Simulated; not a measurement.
# Timings for CH3F3STi: PBE, CCSD(T) and more

CH3F3STi has 9 atoms, and is taken here as neutral and with spin multiplicity 3, which need not be its ground state. A run at the CCSD(T)/def2-SVP level (120 basis functions) needed 3.6 min, on 2 threads of an Arm Neoverse V1.

Neighbour distances: Ti–S 2.25 Å, Ti–F 1.73 to 1.74 Å, C–S 1.83 Å, C–H 1.10 Å. Single points, computed with an electronic-structure code. Settings: def2-TZVP (224 functions); unrestricted; no search from other starts. Each run used 2 threads of an AMD EPYC 7R13 (Zen 3).

| Method | Energy (hartree) | Wall time | Notes |
| --- | --- | --- | --- |
| PBE-D4 | −1586.69956 | 9.5 s | started from an earlier run |
| r²SCAN-D4 | −1587.21951 | 31 s | started from an earlier run |
| PBE0-D4 | −1586.73951 | 31 s |  |

No ratio to PBE-D4 is drawn for r²SCAN-D4 or PBE0-D4, because of different settings or a start from an earlier run.

Another geometry was used too. Neighbour distances: Ti–S 2.65 Å, Ti–F 1.77 to 1.79 Å, C–S 1.79 Å, C–H 1.10 Å. Single points, computed with an electronic-structure code. Settings: unrestricted. Each one ran with 2 threads of an Arm Neoverse V1.

| Method | Basis | Energy (hartree) | Correlation energy (hartree) | Wall time | Notes |
| --- | --- | --- | --- | --- | --- |
| MP2 | def2-TZVPP (272 functions) | −1585.71325 | −1.44661 | 2.0 min | 14 frozen orbitals |
| CCSD(T) | def2-SVP (120 functions) | −1584.71665 | −1.13305 | 3.6 min | 14 frozen orbitals |

No ratio is drawn from the two times, since the runs differ in settings.

The CCSD(T)/def2-SVP run was launched with `dft run input.yaml --threads 2 --pin off --max-ram 5220MiB --events-out events.jsonl --progress --plain --runs-dir runs`.

Each time is the wall time of a single run on a shared host, where other jobs can slow it. The times of the program are those of a development build of December 2026. Unless noted, its times include a search for a lower state from other starts. Results belong to these settings; their convergence is not shown here.
